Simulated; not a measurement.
C2H5F3OSn: results and run times by method

C2H5F3OSn (SMILES FC(F)(F)C[O][SnH3]) has 12 atoms, and is taken here as neutral and with spin multiplicity 1. A run at the CCSD(T)/def2-SVP level (135 basis functions) needed 44 s, on 4 threads of an Arm Neoverse V1. Every run below took under a minute.

Neighbour distances include: Sn–O 1.98 Å, C–F 1.33 to 1.34 Å, C–O 1.39 Å, C–C 1.52 Å. Single points, computed with an electronic-structure code. Settings: core potential. Each one ran with 4 threads of an Arm Neoverse V1.

Method     Basis                       Energy (hartree)  Correlation energy (hartree)  HOMO–LUMO gap (eV)  Dipole (D)  Wall time  Notes
LDA        def2-TZVPP (306 functions)  −664.97195        –                             4.80                –           2.3 s
BLYP-D4    def2-TZVPP (306 functions)  −668.35358        –                             4.94                –           3.5 s
B97M-V     def2-TZVPP (306 functions)  −668.34347        –                             5.58                –           16 s
r²SCAN-D4  def2-TZVPP (306 functions)  −668.34616        –                             5.64                3.86        8.5 s      also forces
BHLYP-D4   def2-TZVPP (306 functions)  −668.20979        –                             9.57                –           6.0 s
HSE06-D4   def2-TZVPP (306 functions)  −667.99865        –                             6.55                –           6.5 s
PBE0-D4    def2-TZVPP (306 functions)  −668.02057        –                             7.32                –           6.5 s
B2PLYP     def2-TZVPP (306 functions)  −667.97757        –                             –                   –           11 s       10 frozen orbitals
MP2        def2-TZVPP (306 functions)  −667.00783        −1.63601                      –                   –           8.0 s      10 frozen orbitals
RPA@PBE    def2-TZVPP (306 functions)  −667.75140        −2.48147                      –                   –           15 s       10 frozen orbitals
CCSD(T)    def2-SVP (135 functions)    −665.99092        −1.18772                      –                   –           44 s       10 frozen orbitals

At the same numerical settings on the same kind of machine, B2PLYP/def2-TZVPP took about 4.7 times as long as LDA/def2-TZVPP, MP2/def2-TZVPP about 3.5 times and RPA@PBE/def2-TZVPP about 6.3 times. No ratio to LDA/def2-TZVPP is drawn for r²SCAN-D4/def2-TZVPP or CCSD(T)/def2-SVP, since the runs differ in settings.

The CCSD(T)/def2-SVP run was launched with:
    dft run in.yaml --threads 4 --pin off --events-out ev --progress --plain --max-ram 11315MiB

Each time is the wall time of a single run on a host shared with other jobs, which makes it rough. The times of the program are those of a development build of December 2026. Unless noted, its times include a search for a lower state from other starts. The results hold for the settings shown, and need not be converged.
